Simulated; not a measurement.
# P3H3 at 4 levels of theory: results, times and hardware

P3H3 has 6 atoms, and is taken here with a charge of +1 and with spin multiplicity 2. A run at the CCSD(T)/def2-TZVPP level (168 basis functions) needed 81 s, on 2 threads of an Arm Neoverse V2, building on an earlier run.

Neighbour distances: P–P 2.20 to 2.22 Å, P–H 1.42 Å. Single points, run with an electronic-structure code. Settings: unrestricted. Hardware for each run: 2 threads of an Arm Neoverse V2.
- PBE-D4 (def2-TZVP, 129 functions; no search from other starts; started from an earlier run): 2.3 s; energy −1025.09251 hartree
- r²SCAN-D4 (def2-TZVP, 129 functions; no search from other starts; started from an earlier run): 12 s; energy −1025.47771 hartree
- PBE0-D4 (def2-TZVP, 129 functions): 10 s; energy −1025.17149 hartree
- CCSD(T) (def2-TZVPP, 168 functions; 15 frozen orbitals; no search from other starts; started from an earlier run): 81 s; energy −1024.16819 hartree, correlation energy −0.49588 hartree

No ratio to PBE-D4/def2-TZVP is drawn for r²SCAN-D4/def2-TZVP, PBE0-D4/def2-TZVP or CCSD(T)/def2-TZVPP, because of different settings or a start from an earlier run. The T1 diagnostic reaches 0.065, so coupled cluster is less dependable here than usual.

The CCSD(T)/def2-TZVPP run was launched with `dft run in.yaml --threads 2 --pin off --events-out ev --progress --plain --max-ram 4352MiB`.

Times are wall-clock times, each measured once on a shared host, where other jobs can slow it. The program was a development build of December 2026, and later builds may differ in speed. Unless noted, its times include a search for a lower state from other starts. The results hold for the settings shown, and need not be converged.
